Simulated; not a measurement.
# HfSi3 at 2 levels of theory: results, times and hardware

HfSi3 has 4 atoms, and is taken here with a charge of −2 and with spin multiplicity 1. A run at the PBE0-D3(BJ)/def2-TZVP level (151 basis functions) needed 6.5 s, on 4 threads of an Arm Neoverse V1. Every run below took under ten seconds.

Neighbour distances: Hf–Si 2.46 to 2.52 Å, Si–Si 2.44 to 2.68 Å. Single point with forces, computed with an electronic-structure code. Settings: def2-TZVPD (172 functions); no search from other starts; core potential. PBEsol-D3(BJ) took 2.9 s on 4 threads of an Arm Neoverse V1. Result: energy −914.29127 hartree.

Another geometry was used too. Neighbour distances: Hf–Si 2.49 to 2.52 Å, Si–Si 2.43 to 2.73 Å. The geometry need not be a minimum. Single point, computed with an electronic-structure code. Settings: def2-TZVP (151 functions); core potential. PBE0-D3(BJ) took 6.5 s on 4 threads of an Arm Neoverse V1. Result: energy −915.97155 hartree.

The PBE0-D3(BJ)/def2-TZVP run was launched with `dft run in.yaml --threads 4 --pin off --events-out ev --progress --plain --max-ram 3916MiB`.

Each time is the wall time of a single run on a host shared with other jobs, which makes it rough. The times of the program are those of a development build of December 2026. Unless noted, its times include a search for a lower state from other starts. The results hold for the settings shown, and need not be converged.
